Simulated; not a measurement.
# How long does CCSD(T) take for HTe?

HTe has 2 atoms, and is taken here as neutral and with spin multiplicity 2. A run at the CCSD(T)/def2-TZVPP level (64 basis functions) took 2.9 s, on 1 thread of an Arm Neoverse V2.

Neighbour distances: Te–H 1.66 Å. Single points, run with an electronic-structure code. Settings: def2-TZVPP (64 functions); unrestricted; core potential. Hardware for each run: 1 thread of an Arm Neoverse V2.

| Method | Energy (hartree) | Correlation energy (hartree) | Wall time | Notes |
| --- | --- | --- | --- | --- |
| PBE | −268.58265 | – | 1.2 s |  |
| SVWN5 | −268.19220 | – | 0.74 s |  |
| r²SCAN | −268.69741 | – | 3.6 s |  |
| HF | −267.57461 | – | 0.36 s |  |
| B3LYP | −268.68698 | – | 1.4 s |  |
| PBE0-D4 | −268.60344 | – | 0.95 s |  |
| ωB97M-V | −268.56223 | – | 4.5 s |  |
| B2PLYP | −268.41633 | – | 1.9 s | 4 frozen orbitals |
| MP2 | −268.01709 | −0.44247 | 0.91 s | 4 frozen orbitals |
| RPA@PBE | −268.14813 | −0.58594 | 2.6 s | 4 frozen orbitals |
| CCSD(T) | −268.01306 | −0.43844 | 2.9 s | 4 frozen orbitals |

No ratio to PBE is drawn for the higher levels, because of different settings or searches for a lower state. MP2 gives 101 % of the correlation energy of CCSD(T).

The CCSD(T) run was launched with `dft run input.yaml --threads 1 --pin off --max-ram 3480MiB --events-out events.jsonl --progress --plain --runs-dir runs`.

Times are wall-clock times, each measured once on a host shared with other jobs, which makes it rough. The times of the program are those of a development build of December 2026. Unless noted, its times include a search for a lower state from other starts. Results belong to these settings; their convergence is not shown here.
